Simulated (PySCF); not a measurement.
# The cost of calculations on C4H9Se

C4H9Se (SMILES C=C[Se+](C)C) has 14 atoms, and is taken here with a charge of +1 and with spin multiplicity 1. An NMR calculation at the CAM-B3LYP/pcSseg-1 level (154 basis functions) finished in 15 s in PySCF, on 1 thread of an Intel Xeon 6975P-C (Granite Rapids). Every run below took under a minute.

Neighbour distances: C–Se 1.93 to 1.94 Å, C–C 1.32 Å, C–H 1.08 to 1.09 Å. NMR calculations, computed with PySCF 2.14.0 (with in-house routines). Settings: pcSseg-1 (154 functions); density fitting. Each run used 1 thread of an Intel Xeon 6975P-C (Granite Rapids).

| Method | Mean C shielding (ppm) | Mean H shielding (ppm) | HOMO–LUMO gap (eV) | Wall time |
| --- | --- | --- | --- | --- |
| OPBE | 104.3 | 27.39 | 5.55 | 16 s |
| CAM-B3LYP | 96.4 | 27.53 | 10.14 | 15 s |

On like hardware and at like settings, CAM-B3LYP took about as long as OPBE.

Each time is the wall time of a single run on a host shared with other jobs, which makes it rough. The results hold for the settings shown, and need not be converged.
